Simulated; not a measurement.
# How long does RPA@PBE take for Cs2Br2?

Cs2Br2 has 4 atoms, and is taken here as neutral and with spin multiplicity 3, which need not be its ground state. A run at the RPA@PBE/def2-TZVP level (154 basis functions) took 13 s, on 4 threads of an Arm Neoverse N1, building on an earlier run. Every run below took under five minutes.

Neighbour distances: Cs–Br 3.55 Å, Br–Br 2.96 Å. Single points, run with an electronic-structure code. Settings: def2-TZVP (154 functions); unrestricted; no search from other starts; core potential; started from an earlier run. Hardware for each run: 4 threads of an Arm Neoverse N1.

| Method | Energy (hartree) | Correlation energy (hartree) | Wall time | Notes |
| --- | --- | --- | --- | --- |
| LDA | −5181.46174 | – | 4.2 s |  |
| PBE-D4 | −5187.95953 | – | 8.5 s |  |
| r²SCAN-D4 | −5188.70517 | – | 23 s |  |
| BHLYP-D4 | −5188.58416 | – | 14 s |  |
| PBE0-D4 | −5188.11752 | – | 13 s |  |
| ωB97X-V | −5188.20268 | – | 2.4 min |  |
| B2PLYP | −5187.77918 | – | 16 s | 18 frozen orbitals |
| MP2 | −5185.40291 | −0.76093 | 11 s | 18 frozen orbitals |
| RPA@PBE | −5185.76203 | −1.16226 | 13 s | 18 frozen orbitals |

No ratio to PBE-D4 is drawn for the higher levels, because of a start from an earlier run.

The RPA@PBE run was launched with `dft run in.yaml --threads 4 --pin off --events-out ev --progress --plain --max-ram 3916MiB`.

Each time is the wall time of a single run on a shared host, where other jobs can slow it. The times of the program are those of a development build of December 2026. The results hold for the settings shown, and need not be converged.
